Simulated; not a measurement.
# CAgGaO2 at 2 levels of theory: results, times and hardware

CAgGaO2 has 5 atoms, and is taken here as neutral and with spin multiplicity 1. A run at the r²SCAN-D4/def2-SVP level (105 basis functions) needed 3.3 s, on 2 threads of an Arm Neoverse V1. Every run below took under ten seconds.

Neighbour distances: Ag–O 2.22 Å, Ga–O 1.80 Å, C–O 1.23 to 1.31 Å. Single points, run with an electronic-structure code. Each one ran with 2 threads of an Arm Neoverse V1.

| Method | Basis | Energy (hartree) | Wall time | Notes |
| --- | --- | --- | --- | --- |
| r²SCAN-D4 | def2-SVP (105 functions) | −2259.91118 | 3.3 s | no search from other starts; core potential |
| HF | STO-3G (60 functions) | −7232.38609 | 6.9 s |  |

No ratio is drawn from the two times, since the runs differ in settings.

The r²SCAN-D4/def2-SVP run was launched with `dft run input.yaml --threads 2 --pin off --max-ram 4350MiB --events-out events.jsonl --progress --plain --runs-dir runs`.

Each time is the wall time of a single run on a host shared with other jobs, which makes it rough. The program was a development build of December 2026, and later builds may differ in speed. Unless noted, its times include a search for a lower state from other starts. The results hold for the settings shown, and need not be converged.
